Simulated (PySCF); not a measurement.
# How long does ωB97X take for TbB4H16?

TbB4H16 has 21 atoms, and is taken here as neutral and with spin multiplicity 1. A run at the ωB97X level (166 basis functions) finished in 12 s in PySCF, on 4 threads of an Intel Xeon 6975P-C (Granite Rapids), building on an earlier run.

Neighbour distances: Tb–B 2.36 Å, Tb–H 2.19 Å, B–H 1.20 to 1.26 Å. Single points with forces, run with PySCF 2.14.0. Settings: Tb lcecp-2-SVP with ECP53, B def2-SVP, H def2-SVP (166 functions); density fitting; 7 f electrons in the core, outside the multiplicity; started from an earlier run. Each run used 4 threads of an Intel Xeon 6975P-C (Granite Rapids).

| Method | Energy (hartree) | HOMO–LUMO gap (eV) | Wall time |
| --- | --- | --- | --- |
| r²SCAN | −152.27550 | 6.76 | 17 s |
| ωB97X | −152.30100 | 12.74 | 12 s |

No cost ratio is given, because of a start from an earlier run.

The ωB97X run was launched with `OMP_NUM_THREADS=4 python run.py`.

Times are wall-clock times, each measured once on a host shared with other jobs, which makes it rough. Results belong to these settings; their convergence is not shown here.
